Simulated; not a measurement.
# How long does r²SCAN take for Al2NHF2?

Al2NHF2 has 6 atoms, and is taken here as neutral and with spin multiplicity 1. A run at the r²SCAN-D4/def2-SVP level (83 basis functions) needed 4.5 s, on 1 thread of an Arm Neoverse N1.

Neighbour distances: Al–Al 2.85 Å, Al–F 1.65 to 1.67 Å, Al–N 1.71 to 1.80 Å, Al–H 1.55 Å. Single points, run with an electronic-structure code. Hardware for each run: 1 thread of an Arm Neoverse N1.
- r²SCAN-D4 (def2-SVP, 83 functions; no search from other starts): 4.5 s; energy −739.52245 hartree, HOMO–LUMO gap 4.15 eV
- HF (STO-3G, 34 functions): 0.34 s; energy −728.44781 hartree

No ratio is drawn from the two times, since the runs differ in settings.

The r²SCAN-D4/def2-SVP run was launched with `dft run input.yaml --threads 1 --pin off --max-ram 2610MiB --events-out events.jsonl --progress --plain --runs-dir runs`.

Times are wall-clock times, each measured once on a host shared with other jobs, which makes it rough. The times of the program are those of a development build of December 2026. Unless noted, its times include a search for a lower state from other starts. The results hold for the settings shown, and need not be converged.
